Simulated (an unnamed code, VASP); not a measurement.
# What PBE and G₀W₀@PBE cost for BaSnO3

The system is a crystal of composition BaSnO3. A run at the G₀W₀@PBE level (5 atoms, 4×4×4 k mesh) needed 3.1 min in the unnamed code, on 4 threads of an Intel Xeon at 2.5 GHz (Skylake/Cascade Lake).

Cell: 5 atoms, space group Pm-3m, edges of 4.131 Å, angles of 90°, 14.10 Å³ per atom. Single points, run with the unnamed code. Settings: no spin polarisation.

| Method | Basis | k mesh | Gap (eV) | Pressure (GPa) | Wall time | Hardware | Notes |
| --- | --- | --- | --- | --- | --- | --- | --- |
| PBE | PAW, 420 eV | 6×6×6 | 0.87 | 4.7 | 5.0 s | 4 threads, Intel Xeon at 2.5 GHz (Skylake/Cascade Lake) | also forces, stress, bands on a path and fields on a grid |
| r²SCAN | PAW, 500 eV | 4×4×4 | 1.56 | −0.1 | 5.8 s | 1 thread, Intel Xeon Platinum 8375C (Ice Lake) | also forces, stress and analysis of states |
| HF | PAW, 420 eV | 4×4×4 | 11.34 | −0.8 | 99 s | 4 threads, Intel Xeon at 2.5 GHz (Skylake/Cascade Lake) | also forces, stress, bands on a path and fields on a grid |
| HSE06 | PAW, 420 eV | 4×4×4 | 2.51 | −1.1 | 91 s | 4 threads, Intel Xeon at 2.5 GHz (Skylake/Cascade Lake) | also forces, stress, bands on a path and fields on a grid |
| PBE0 | PAW, 420 eV | 4×4×4 | 3.23 | −1.2 | 76 s | 4 threads, Intel Xeon at 2.5 GHz (Skylake/Cascade Lake) | also forces, stress, bands on a path and fields on a grid |
| G₀W₀@PBE | PAW, 420 eV | 4×4×4 | 2.11 | – | 3.1 min | 4 threads, Intel Xeon at 2.5 GHz (Skylake/Cascade Lake) | 386 empty bands; screening to 180 eV; contour deformation |

At the same numerical settings on the same kind of machine, PBE0 took about 0.77 times as long as HF. A ratio under one can come from fewer iterations or a quieter host. No ratio to HF is drawn for G₀W₀@PBE, since the runs differ in settings. The 2.11 eV of G₀W₀@PBE is a quasiparticle gap; its starting point has 0.87 eV.

Starting cell: 5 atoms, space group Pm-3m, edges of 4.109 Å, angles of 90°, 13.87 Å³ per atom. Relaxations of cell and atoms, run with VASP 6.6.1. Settings: plane waves to 600 eV with PAW (Ba_sv, O, Sn_d); an 8×8×8 k mesh; no spin polarisation. Each one ran with 1 MPI rank on an Intel Xeon 6975P-C (Granite Rapids).

| Method | Relaxed volume (Å³/atom) | Gap (eV) |
| --- | --- | --- |
| PBE | 14.69 | 0.33 |
| r²SCAN | 14.23 | 1.44 |

The cell relaxes to 14.23 Å³ per atom with r²SCAN, against 14.69 with PBE.

The G₀W₀@PBE run was launched with `dft run input.yaml --threads 4 --pin off --max-ram 9216MiB --backend cpu --events-out ev --progress --plain --runs-dir out`.

Each time is the wall time of a single run on a shared host, where other jobs can slow it. The unnamed code was a development build of December 2026, and later builds may differ in speed. Gaps are read on the k mesh, which can miss the band edges. Results belong to these settings; their convergence is not shown here.
